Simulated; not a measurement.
# The cost of calculations on CH5B2

CH5B2 (SMILES [BH]BC) has 8 atoms, and is taken here as neutral and with spin multiplicity 2. A run at the CCSD(T)/def2-TZVPP level (163 basis functions) took 36 s, on 2 threads of an Intel Xeon Platinum 8488C (Sapphire Rapids). Every run below took under a minute.

Neighbour distances: B–C 1.57 Å, B–B 1.57 Å, C–H 1.09 to 1.10 Å, B–H 1.18 to 1.22 Å. Single points, computed with an electronic-structure code. Settings: def2-TZVPP (163 functions); unrestricted. Each one ran with 2 threads of an Intel Xeon Platinum 8488C (Sapphire Rapids).

| Method | Energy (hartree) | Correlation energy (hartree) | Wall time | Notes |
| --- | --- | --- | --- | --- |
| PBE-D4 | −90.59824 | – | 1.6 s |  |
| r²SCAN-D4 | −90.68462 | – | 2.8 s |  |
| B3LYP-D4 | −90.76990 | – | 2.0 s |  |
| PBE0-D4 | −90.62190 | – | 1.9 s |  |
| ωB97M-V | −90.68300 | – | 4.8 s |  |
| CCSD(T) | −90.50768 | −0.41113 | 36 s | 3 frozen orbitals |

No ratio to PBE-D4 is drawn for the higher levels, because of different settings or searches for a lower state.

The CCSD(T) run was launched with `dft run in.yaml --threads 2 --pin off --events-out ev --progress --plain --max-ram 4352MiB`.

Times are wall-clock times, each measured once on a host shared with other jobs, which makes it rough. The program was a development build of December 2026, and later builds may differ in speed. Unless noted, its times include a search for a lower state from other starts. The results hold for the settings shown, and need not be converged.
